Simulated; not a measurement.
Timings for CSi4: PBE, CCSD(T) and more

CSi4 has 5 atoms, and is taken here as neutral and with spin multiplicity 1. A run at the CCSD(T)/def2-TZVPP level (199 basis functions) took 28 s, on 4 threads of an Arm Neoverse V1, building on an earlier run. Every run below took under a minute.

Neighbour distances: Si–Si 2.31 to 2.36 Å, Si–C 1.72 to 1.91 Å. Single points, computed with an electronic-structure code. Settings: no search from other starts; started from an earlier run. Each run used 4 threads of an Arm Neoverse V1.

Method     Basis                       Energy (hartree)  Correlation energy (hartree)  HOMO–LUMO gap (eV)  Dipole (D)  Wall time  Notes
PBE-D4     def2-TZVP (179 functions)   −1195.39505       –                             1.42                1.26        1.8 s      also forces
r²SCAN-D4  def2-TZVP (179 functions)   −1195.87561       –                             1.62                –           3.6 s
HF         def2-TZVP (179 functions)   −1193.47791       –                             7.01                –           1.4 s
B3LYP-D4   def2-TZVP (179 functions)   −1196.08365       –                             2.45                –           2.4 s
PBE0-D4    def2-TZVP (179 functions)   −1195.47870       –                             2.78                –           2.8 s
CCSD(T)    def2-TZVPP (199 functions)  −1194.12662       −0.64849                      –                   –           28 s       21 frozen orbitals

No ratio to PBE-D4/def2-TZVP is drawn for the higher levels, since the runs differ in settings.

The CCSD(T)/def2-TZVPP run was launched with:
    dft run in.yaml --threads 4 --pin off --events-out ev --progress --plain --max-ram 4787MiB

Times are wall-clock times, each measured once on a shared host, where other jobs can slow it. The program was a development build of December 2026, and later builds may differ in speed. The results hold for the settings shown, and need not be converged.
